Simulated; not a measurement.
# Timings for SrAl15HO24: PBE, HSE06 and more

The system is a supercell of composition SrAl15HO24. A run at the HSE06 level (41 atoms, 1×1×1 shifted k mesh) took 25 s, on 8 threads of an Arm Neoverse V1, building on an earlier run. Every run below took under a minute.

Cell: 41 atoms, edges of 5.181, 10.361 and 10.361 Å, angles of 55.3°, 8.54 Å³ per atom. Single points with forces, run with an electronic-structure code. Settings: a 1×1×1 shifted k mesh; no spin polarisation. Each one ran with 8 threads of an Arm Neoverse V1.
- PBE (plane waves to 550 eV with PAW (an earlier set)): 5.3 s; gap 6.10 eV, largest force 0.034 eV/Å
- r²SCAN (plane waves to 500 eV with PAW (an earlier set)): 6.9 s; gap 6.95 eV, largest force 0.510 eV/Å
- HSE06 (plane waves to 420 eV with PAW (an earlier set); started from an earlier run; also populations and analysis of states): 25 s; gap 8.05 eV, largest force 0.582 eV/Å

No ratio to PBE is drawn for r²SCAN or HSE06, since the runs differ in settings.

The HSE06 run was launched with `dft run input.yaml --threads 8 --pin off --max-ram 19783MiB --backend cpu --events-out ev --progress --plain --runs-dir out`.

Times are wall-clock times, each measured once on a host shared with other jobs, which makes it rough. The program was a development build of December 2026, and later builds may differ in speed. Gaps lie between the cell's highest filled and lowest empty level on the k mesh. The 1×1×1 mesh is coarse, and a denser one would cost more. Results belong to these settings; their convergence is not shown here.
